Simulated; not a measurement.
# C4H11BCl3N at 11 levels of theory: results, times and hardware

C4H11BCl3N has 20 atoms, and is taken here as neutral and with spin multiplicity 1. A run at the CCSD(T)/def2-TZVPP level (466 basis functions) finished in 2.3 min, on one NVIDIA H100 GPU and 2 threads of an AMD EPYC 7R13 (Zen 3), building on an earlier run.

Neighbour distances include: B–Cl 1.84 to 1.86 Å, C–N 1.53 Å, B–N 1.65 Å, C–C 1.53 to 1.54 Å. Single points, run with an electronic-structure code. Settings: no search from other starts. Hardware for each run: one NVIDIA H100 GPU and 2 threads of an AMD EPYC 7R13 (Zen 3).

| Method | Basis | Energy (hartree) | Correlation energy (hartree) | HOMO–LUMO gap (eV) | Dipole (D) | Wall time | Notes |
| --- | --- | --- | --- | --- | --- | --- | --- |
| PBE-D4 | def2-TZVP (363 functions) | −1618.66428 | – | 5.58 | 6.81 | 5.0 s | started from an earlier run; also forces |
| revPBE-D4 | def2-TZVP (363 functions) | −1619.27023 | – | 5.67 | – | 4.2 s | started from an earlier run |
| r²SCAN-D4 | def2-TZVP (363 functions) | −1619.31260 | – | 6.44 | 7.00 | 6.5 s | started from an earlier run; also forces |
| HF | 6-31G (115 functions) | −1615.44522 | – | 15.29 | – | 2.7 s |  |
| B3LYP-D4 | 6-31G (115 functions) | −1619.32915 | – | 7.88 | – | 3.3 s |  |
| HSE06-D4 | def2-TZVP (363 functions) | −1618.77515 | – | 7.01 | – | 6.5 s | started from an earlier run |
| PBE0-D4 | def2-TZVP (363 functions) | −1618.81438 | – | 7.79 | – | 5.5 s | started from an earlier run |
| PBE-QIDH | def2-TZVP (363 functions) | −1618.50778 | – | – | – | 6.5 s | 21 frozen orbitals; started from an earlier run |
| MP2 | def2-TZVP (363 functions) | −1617.35582 | −1.57769 | – | – | 4.4 s | 21 frozen orbitals; started from an earlier run |
| RPA@PBE | def2-TZVP (363 functions) | −1618.26682 | −2.58195 | – | – | 5.0 s | 21 frozen orbitals; started from an earlier run |
| CCSD(T) | def2-TZVPP (466 functions) | −1617.56573 | −1.78300 | – | – | 2.3 min | 21 frozen orbitals; started from an earlier run |

No ratio to PBE-D4/def2-TZVP is drawn for the higher levels, because of different settings or a start from an earlier run.

The CCSD(T)/def2-TZVPP run was launched with `dft run in.yaml --threads 2 --pin off --events-out ev --progress --plain --max-ram 22528MiB --backend cuda --devices 0, --max-vram 18GiB`.

Times are wall-clock times, each measured once on a host shared with other jobs, which makes it rough. Other jobs may have used the GPU too. The times of the program are those of a development build of December 2026. Results belong to these settings; their convergence is not shown here.
